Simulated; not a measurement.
# C2H6N: results and run times by method

C2H6N has 9 atoms, and is taken here with a charge of +1 and with spin multiplicity 1. A run at the CCSD(T)/def2-TZVPP level (177 basis functions) needed 21 s, on 2 threads of an Arm Neoverse V2.

Neighbour distances: C–N 1.47 Å, C–C 1.31 Å, N–H 1.02 to 1.03 Å, C–H 1.08 to 1.09 Å. Single points, computed with an electronic-structure code. Settings: def2-TZVPP (177 functions). Each run used 2 threads of an Arm Neoverse V2.
- PBE-D4: 1.1 s; energy −134.16690 hartree
- r²SCAN-D4: 2.3 s; energy −134.25980 hartree
- B3LYP-D4: 1.6 s; energy −134.35516 hartree
- PBE0-D4: 1.5 s; energy −134.18241 hartree, HOMO–LUMO gap 8.33 eV
- ωB97M-V: 4.8 s; energy −134.27237 hartree
- CCSD(T) (3 frozen orbitals): 21 s; energy −134.06188 hartree, correlation energy −0.58864 hartree

With matching settings and hardware, r²SCAN-D4 took about 2.0 times as long as PBE-D4, ωB97M-V about 4.1 times and CCSD(T) about 18 times.

The CCSD(T) run was launched with `dft run in.yaml --threads 2 --pin off --events-out ev --progress --plain --max-ram 4352MiB`.

Each time is the wall time of a single run on a shared host, where other jobs can slow it. The times of the program are those of a development build of December 2026. Unless noted, its times include a search for a lower state from other starts. Results belong to these settings; their convergence is not shown here.
